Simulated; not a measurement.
# What PBE and HSE06 cost for W19Se36

The system is a supercell of composition W19Se36 with a charge of +1 per cell. A run at the HSE06 level (55 atoms, 1×1×1 shifted k mesh) finished in 2.7 min, on one NVIDIA H100 GPU and 2 threads of an AMD EPYC 7R13 (Zen 3), building on an earlier run.

Cell: 55 atoms, edges of 9.750, 9.750 and 12.826 Å, angles of 90°, 90° and 120°, 19.20 Å³ per atom. Single points with forces, run with an electronic-structure code. Settings: a 1×1×1 shifted k mesh; spin-polarised; total moment held. Each run used one NVIDIA H100 GPU and 2 threads of an AMD EPYC 7R13 (Zen 3).
- LDA (plane waves to 420 eV with PAW (an earlier set)): 9.0 s; gap 0.21 eV, largest force 0.513 eV/Å, net moment 1.00 μB
- PBE (plane waves to 550 eV with PAW (an earlier set)): 9.7 s; gap 0.34 eV, largest force 0.008 eV/Å, net moment 1.00 μB
- r²SCAN (plane waves to 500 eV with PAW (an earlier set)): 15 s; gap 0.38 eV, largest force 0.426 eV/Å, net moment 1.00 μB
- HSE06 (plane waves to 420 eV with PAW (an earlier set); started from an earlier run; also populations, field gradients and analysis of states): 2.7 min; largest force 0.591 eV/Å

No ratio to PBE is drawn for r²SCAN or HSE06, since the runs differ in settings. At one k point in this cell, the results of HSE06 may be off.

Each time is the wall time of a single run on a host shared with other jobs, which makes it rough. Other jobs may have used the GPU too. The program was a development build of December 2026, and later builds may differ in speed. With spin, its times can include a search for a lower state. Gaps lie between the cell's highest filled and lowest empty level on the k mesh. The 1×1×1 mesh is coarse, and a denser one would cost more. Results belong to these settings; their convergence is not shown here.
